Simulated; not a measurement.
# EuCuSn2: results and run times by method

The system is a crystal of composition EuCuSn2. A relaxation of cell and atoms at the r²SCAN level (8 atoms, 8×8×8 k mesh) finished in 8.1 min, on 8 threads of an Arm Neoverse V2. Every run below took under ten minutes.

Starting cell: 8 atoms, space group Cmcm, edges of 9.905, 9.905 and 4.525 Å, angles of 90°, 90° and 153.6°, 24.71 Å³ per atom. Relaxations of cell and atoms, computed with an electronic-structure code. Further output: populations. Settings: an 8×8×8 k mesh; spin-polarised.

| Method | Basis | Relaxed volume (Å³/atom) | Gap (eV) | Net moment (μB) | Wall time | Hardware | Notes |
| --- | --- | --- | --- | --- | --- | --- | --- |
| PBE | PAW, 420 eV | 24.93 | none | 13.89 | 6.2 min | 8 threads, Arm Neoverse N1 |  |
| PBEsol | PAW, 420 eV | 23.49 | none | 13.86 | 6.5 min | 8 threads, Arm Neoverse V1 | also fields on a grid |
| r²SCAN | PAW, 500 eV | 24.44 | none | 13.92 | 8.1 min | 8 threads, Arm Neoverse V2 | also fields on a grid |

No ratio to PBE is drawn for r²SCAN, since the runs differ in hardware and settings.

The r²SCAN run was launched with `dft run input.yaml --threads 8 --pin off --max-ram 14336MiB --backend cpu --events-out ev --progress --plain --runs-dir out`.

Times are wall-clock times, each measured once on a host shared with other jobs, which makes it rough. The times of the program are those of a development build of December 2026. Some runs may not have reached the lowest state. The results hold for the settings shown, and need not be converged.
